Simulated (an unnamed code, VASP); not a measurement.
# How long does HSE06 take for Tc?

The system is a crystal of composition Tc. A run at the HSE06 level (1 atom, 7×7×7 k mesh) took 8.2 min in VASP, with 1 MPI rank on an AMD EPYC 7R13 (Zen 3). Every run below took under ten minutes.

Cell: 1 atom, space group Fm-3m, edges of 2.758 Å, angles of 60°, 14.83 Å³ per atom. Single points, run with VASP 6.6.1. Settings: no spin polarisation.

| Method | Basis | k mesh | Gap (eV) | Pressure (GPa) | Wall time | Hardware |
| --- | --- | --- | --- | --- | --- | --- |
| PBE | PAW (Tc_pv), 520 eV | 12×12×12 | none | −6.9 | 7.9 s | 1 MPI rank, Intel Xeon 6975P-C (Granite Rapids) |
| PBEsol | PAW (Tc_pv), 520 eV | 7×7×7 | none | −15.6 | 2.2 s | 1 MPI rank, Intel Xeon 6975P-C (Granite Rapids) |
| r²SCAN | PAW (Tc_pv), 520 eV | 7×7×7 | none | −10.7 | 8.4 s | 1 MPI rank, Intel Xeon 6975P-C (Granite Rapids) |
| HSE06 | PAW (Tc_pv), 400 eV | 7×7×7 | none | −19.1 | 8.2 min | 1 MPI rank, AMD EPYC 7R13 (Zen 3) |
| PBE0 | PAW (Tc_pv), 520 eV | 7×7×7 | none | −18.2 | 6.2 min | 1 MPI rank, Intel Xeon 6975P-C (Granite Rapids) |

No ratio to PBE is drawn for r²SCAN, HSE06 or PBE0, since the runs differ in hardware or settings. The times of r²SCAN, HSE06 and PBE0 include a first step with PBE, which took 1.9 s, 2.1 s and 2.0 s.

The starting cell is the same as above. Relaxations of cell and atoms, run with the unnamed code. Settings: a 12×12×12 k mesh; no spin polarisation.

| Method | Basis | Relaxed volume (Å³/atom) | Gap (eV) |
| --- | --- | --- | --- |
| PBE | all-electron LAPW | 14.50 | none |
| r²SCAN | PAW, 500 eV | 14.28 | none |

Each step of the HSE06 run was launched with `mpirun -np 1 vasp_std > vasp.out`.

Each time is the wall time of a single run on a host shared with other jobs, which makes it rough. Results belong to these settings; their convergence is not shown here.
